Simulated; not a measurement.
# Timings for HfSi3: LDA, CCSD(T) and more

HfSi3 has 4 atoms, and is taken here with a charge of −1 and with spin multiplicity 2. A run at the CCSD(T)/def2-TZVPD level (172 basis functions) finished in 1.8 min, on 4 threads of an Arm Neoverse V1, building on an earlier run. Every run below took under five minutes.

Neighbour distances: Hf–Si 2.46 to 2.52 Å, Si–Si 2.44 to 2.68 Å. Single points, computed with an electronic-structure code. Settings: unrestricted; core potential. Each run used 4 threads of an Arm Neoverse V1.

| Method | Basis | Energy (hartree) | Correlation energy (hartree) | Wall time | Notes |
| --- | --- | --- | --- | --- | --- |
| LDA | def2-TZVPD (172 functions) | −912.92879 | – | 2.3 s | no search from other starts; started from an earlier run |
| BLYP-D4 | def2-TZVPD (172 functions) | −916.45700 | – | 5.5 s | no search from other starts; started from an earlier run |
| B97M-V | def2-TZVPD (172 functions) | −916.24841 | – | 19 s | no search from other starts; started from an earlier run |
| r²SCAN-D4 | def2-TZVPD (172 functions) | −916.40330 | – | 11 s | no search from other starts; started from an earlier run |
| HF | def2-TZVP (151 functions) | −914.16591 | – | 64 s |  |
| B3LYP-D4 | def2-TZVPD (172 functions) | −916.52656 | – | 6.0 s | no search from other starts; started from an earlier run |
| HSE06-D4 | def2-TZVPD (172 functions) | −916.07171 | – | 6.5 s | no search from other starts; started from an earlier run |
| PBE0-D4 | def2-TZVPD (172 functions) | −916.09004 | – | 6.5 s | no search from other starts; started from an earlier run |
| RPA@PBE | def2-TZVPD (172 functions) | −915.10712 | −1.02353 | 6.5 s | 15 frozen orbitals; no search from other starts; started from an earlier run |
| CCSD(T) | def2-TZVPD (172 functions) | −914.85118 | −0.68560 | 1.8 min | 15 frozen orbitals; no search from other starts; started from an earlier run |

No ratio to LDA/def2-TZVPD is drawn for the higher levels, because of different settings or a start from an earlier run. The highest filled level lies above zero in at least one run, where the extra charge is then held only by the finite basis. ⟨S²⟩ of the unrestricted determinant reaches 2.02, against 0.75 for a pure spin state. The T1 diagnostic reaches 0.093, so coupled cluster is less dependable here than usual.

The CCSD(T)/def2-TZVPD run was launched with `dft run in.yaml --threads 4 --pin off --events-out ev --progress --plain --max-ram 3916MiB`.

Times are wall-clock times, each measured once on a shared host, where other jobs can slow it. The program was a development build of December 2026, and later builds may differ in speed. Unless noted, its times include a search for a lower state from other starts. The results hold for the settings shown, and need not be converged.
